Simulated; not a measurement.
# What r²SCAN and CCSD(T) cost for CH4OSe

CH4OSe (SMILES C[Se]=[OH+]) has 7 atoms, and is taken here with a charge of +1 and with spin multiplicity 2. A run at the CCSD(T)/def2-SVP level (80 basis functions) needed 21 s, on 1 thread of an Arm Neoverse V1. Every run below took under a minute.

Neighbour distances: Se–O 1.76 Å, C–Se 1.91 Å, O–H 0.98 Å, C–H 1.10 Å. Single points, run with an electronic-structure code. Settings: unrestricted. Each one ran with 1 thread of an Arm Neoverse V1.

| Method | Basis | Energy (hartree) | Correlation energy (hartree) | Wall time | Notes |
| --- | --- | --- | --- | --- | --- |
| PBE0 | def2-TZVPD (170 functions) | −2516.60175 | – | 12 s | also forces |
| MP2 | def2-TZVPP (166 functions) | −2515.31711 | −0.66634 | 8.7 s | 11 frozen orbitals |
| CCSD(T) | def2-SVP (80 functions) | −2514.79422 | −0.59409 | 21 s | 11 frozen orbitals |

No ratio to PBE0/def2-TZVPD is drawn for MP2/def2-TZVPP or CCSD(T)/def2-SVP, since the runs differ in settings.

Another geometry was used too. Neighbour distances: Se–O 1.72 Å, C–Se 1.90 Å, O–H 0.97 Å, C–H 1.09 Å. Single point, run with an electronic-structure code. Settings: def2-SVP (80 functions); unrestricted; no search from other starts. r²SCAN-D4 took 3.9 s on 1 thread of an Arm Neoverse V1. Result: energy −2516.50682 hartree.

The CCSD(T)/def2-SVP run was launched with `dft run input.yaml --threads 1 --pin off --max-ram 2610MiB --events-out events.jsonl --progress --plain --runs-dir runs`.

Times are wall-clock times, each measured once on a host shared with other jobs, which makes it rough. The program was a development build of December 2026, and later builds may differ in speed. Unless noted, its times include a search for a lower state from other starts. The results hold for the settings shown, and need not be converged.
